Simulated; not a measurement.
# The cost of calculations on Si4H10O

Si4H10O (SMILES [SiH3][SiH2]O[SiH2][SiH3]) has 15 atoms, and is taken here as neutral and with spin multiplicity 1. A geometry optimisation at the PBE0/6-31G level (81 basis functions) took 56 s, on 1 thread of an Arm Neoverse V2. Every run below took under a minute.

Neighbour distances at the start: Si–Si 2.29 to 2.31 Å, Si–O 1.64 to 1.68 Å, Si–H 1.44 to 1.54 Å. Geometry optimisations, run with an electronic-structure code.

| Method | Basis | Energy (hartree) | Dipole (D) | Wall time | Hardware | Notes |
| --- | --- | --- | --- | --- | --- | --- |
| PBE | def2-SVP (136 functions) | −1238.12402 | 0.32 | 29 s | 2 threads, Arm Neoverse V2 |  |
| PBE0 | 6-31G (81 functions) | −1238.45030 | 0.18 | 56 s | 1 thread, Arm Neoverse V2 | no search from other starts |

No cost ratio is given, since the runs differ in hardware and settings.

The PBE0/6-31G run was launched with `dft run input.yaml --threads 1 --pin off --max-ram 2048MiB --backend cpu --events-out ev --progress --plain --runs-dir out`.

Each time is the wall time of a single run on a host shared with other jobs, which makes it rough. The times of the program are those of a development build of December 2026. Unless noted, its times include a search for a lower state from other starts. The results hold for the settings shown, and need not be converged.
